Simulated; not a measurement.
# WTe2: results and run times by method

The system is a crystal of composition WTe2. A run at the HSE06 level (3 atoms, 6×6×2 k mesh) needed 5.5 min, on 2 threads of an Arm Neoverse V2. Every run below took under ten minutes.

Cell: 3 atoms, space group P-6m2, edges of 3.535, 3.535 and 17.321 Å, angles of 90°, 90° and 120°, 62.48 Å³ per atom. Single points with forces and stress, computed with an electronic-structure code. Settings: no spin polarisation.
- PBE (plane waves to 420 eV with PAW; 6×6×2 mesh): 2.5 s on 4 threads of an Arm Neoverse N1; gap 1.09 eV, pressure 0.9 GPa, largest force 0.350 eV/Å
- r²SCAN (plane waves to 500 eV with PAW; 12×12×2 mesh; also bands on a path and fields on a grid): 21 s on 2 threads of an Arm Neoverse V2; gap 1.19 eV, pressure 0.4 GPa, largest force 0.045 eV/Å
- HSE06 (plane waves to 420 eV with PAW; 6×6×2 mesh; also bands on a path): 5.5 min on 2 threads of an Arm Neoverse V2; gap 1.50 eV, pressure −0.5 GPa, largest force 0.153 eV/Å
- PBE0 (plane waves to 420 eV with PAW; 6×6×2 mesh; also bands on a path): 4.7 min on 2 threads of an Arm Neoverse V2; gap 2.14 eV, pressure −0.5 GPa, largest force 0.144 eV/Å

No ratio to PBE is drawn for r²SCAN, HSE06 or PBE0, since the runs differ in hardware and settings. From PBE to HSE06 the gap goes from 1.09 to 1.50 eV.

Starting cell: 3 atoms, space group P-6m2, edges of 3.509, 3.509 and 17.350 Å, angles of 90°, 90° and 120°, 61.68 Å³ per atom. Relaxations of cell and atoms, run with an electronic-structure code. Settings: a 12×12×2 k mesh; no spin polarisation. Each one ran with 2 threads of an Arm Neoverse V2.
- PBE-D4 (plane waves to 420 eV with PAW): 3.4 min; relaxed volume 27.19 Å³/atom, gap 0.99 eV
- r²SCAN+rVV10 (plane waves to 500 eV with PAW): 77 s; relaxed volume 62.48 Å³/atom, gap 1.19 eV

No ratio is drawn from the two times, since the runs differ in settings.

The HSE06 run was launched with `dft run input.yaml --threads 2 --pin off --max-ram 2211MiB --backend cpu --events-out ev --progress --plain --runs-dir out`.

Times are wall-clock times, each measured once on a shared host, where other jobs can slow it. The times of the program are those of a development build of December 2026. Gaps are read on the k mesh, which can miss the band edges. The results hold for the settings shown, and need not be converged.
